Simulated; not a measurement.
Ge54F at 3 levels of theory: results, times and hardware

The system is a supercell of composition Ge54F with a charge of −1 per cell. A run at the HSE06 level (55 atoms, 1×1×1 shifted k mesh) finished in 40 s, on one NVIDIA H100 GPU and 2 threads of an AMD EPYC 7R13 (Zen 3).

Cell: 55 atoms, edges of 12.032 Å, angles of 60°, 22.40 Å³ per atom. Single points with forces, run with an electronic-structure code. Settings: no spin polarisation. Each run used one NVIDIA H100 GPU and 2 threads of an AMD EPYC 7R13 (Zen 3).

Method  Basis                         k mesh         Gap (eV)  Largest force (eV/Å)  Wall time
PBE     PAW (an earlier set), 420 eV  2×2×2 shifted  0.34      0.210                 11 s
r²SCAN  PAW (an earlier set), 500 eV  1×1×1 shifted  0.63      0.058                 12 s
HSE06   PAW (an earlier set), 420 eV  1×1×1 shifted  1.10      0.103                 40 s

No ratio to PBE is drawn for r²SCAN or HSE06, since the runs differ in settings. At one k point in this cell, the results of HSE06 may be off.

Times are wall-clock times, each measured once on a shared host, where other jobs can slow it. Other jobs may have used the GPU too. The program was a development build of December 2026, and later builds may differ in speed. Gaps lie between the cell's highest filled and lowest empty level on the k mesh. The results hold for the settings shown, and need not be converged.
